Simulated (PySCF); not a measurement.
# Timings for C7H7FO2Si: B97-2 and PBE0

C7H7FO2Si (SMILES CC1=CC(=O)C([SiH3])=C(F)C1=O) has 18 atoms, and is taken here as neutral and with spin multiplicity 1. A run at the PBE0/def2-SVP level (193 basis functions) finished in 14 s in PySCF, on 1 thread of an AMD EPYC 7B13 (Zen 3). Every run below took under a minute.

Neighbour distances include: Si–C 1.90 Å, C–F 1.34 Å, C–O 1.21 to 1.22 Å, C–C 1.34 to 1.49 Å. NMR calculation, run with PySCF 2.14.0 (with in-house routines). Settings: pcSseg-1 (229 functions); density fitting; continuum solvent, chloroform. B97-2 took 38 s on 1 thread of an AMD EPYC 7B13 (Zen 3). Result: mean C shielding 46.0 ppm, mean H shielding 28.06 ppm, HOMO–LUMO gap 4.05 eV.

The geometry is the same as above. Single point, run with PySCF 2.14.0 (with in-house routines). Settings: def2-SVP (193 functions); density fitting; continuum solvent, chloroform. PBE0 took 14 s on 1 thread of an AMD EPYC 7B13 (Zen 3). Result: energy −809.53980 hartree, HOMO–LUMO gap 4.34 eV, dipole 2.24 D.

Times are wall-clock times, each measured once on a host shared with other jobs, which makes it rough. Results belong to these settings; their convergence is not shown here.
